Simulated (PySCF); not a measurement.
# C2H4BClO2 at 2 levels of theory: results, times and hardware

C2H4BClO2 (SMILES ClB1OCCO1) has 10 atoms, and is taken here as neutral and with spin multiplicity 1. An NMR calculation at the PBE0/pcSseg-1 level (129 basis functions) finished in 11 s in PySCF, on 1 thread of an Arm Neoverse V2. Every run below took under a minute.

Neighbour distances include: B–Cl 1.70 Å, C–O 1.42 Å, B–O 1.36 Å, C–C 1.55 Å. NMR calculations, run with PySCF 2.14.0 (with in-house routines). Settings: density fitting. Each run used 1 thread of an Arm Neoverse V2.
- PBE (aug-cc-pVDZ, 178 functions): 18 s; mean C shielding 125.1 ppm, mean H shielding 26.96 ppm, HOMO–LUMO gap 6.06 eV
- PBE0 (pcSseg-1, 129 functions; also field gradients and fields on a grid): 11 s; mean C shielding 116.7 ppm, mean H shielding 27.14 ppm, HOMO–LUMO gap 9.44 eV

No ratio is drawn from the two times, since the runs differ in settings.

Times are wall-clock times, each measured once on a shared host, where other jobs can slow it. The results hold for the settings shown, and need not be converged.
